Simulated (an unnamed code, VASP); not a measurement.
# How long does r²SCAN take for PbTeF6?

The system is a crystal of composition PbTeF6. A relaxation of cell and atoms at the r²SCAN+rVV10 level (8 atoms, 6×4×4 k mesh) finished in 3.5 min in the unnamed code, on 4 threads of an Arm Neoverse V1.

Starting cell: 8 atoms, space group Amm2, edges of 3.576, 6.236 and 6.236 Å, angles of 70.7°, 90° and 90°, 16.40 Å³ per atom. Relaxation of cell and atoms, computed with the unnamed code. Settings: plane waves to 500 eV with PAW; a 6×4×4 k mesh; no spin polarisation. r²SCAN+rVV10 took 3.5 min on 4 threads of an Arm Neoverse V1. Result: relaxed volume 13.95 Å³/atom, gap 3.49 eV.

The cell is the same as at the start above. Single point with forces and stress, computed with VASP 6.6.1. Settings: plane waves to 600 eV with PAW (F, Pb_d, Te); a 6×4×4 k mesh; no spin polarisation; PBEsol. Result: gap 3.13 eV, pressure −0.3 GPa, largest force 0.051 eV/Å.

The r²SCAN+rVV10 run was launched with `dft run input.yaml --threads 4 --pin off --max-ram 4608MiB --backend cpu --events-out ev --progress --plain --runs-dir out`.

Times are wall-clock times, each measured once on a host shared with other jobs, which makes it rough. The unnamed code was a development build of December 2026, and later builds may differ in speed. Gaps are read on the k mesh, which can miss the band edges. The results hold for the settings shown, and need not be converged.
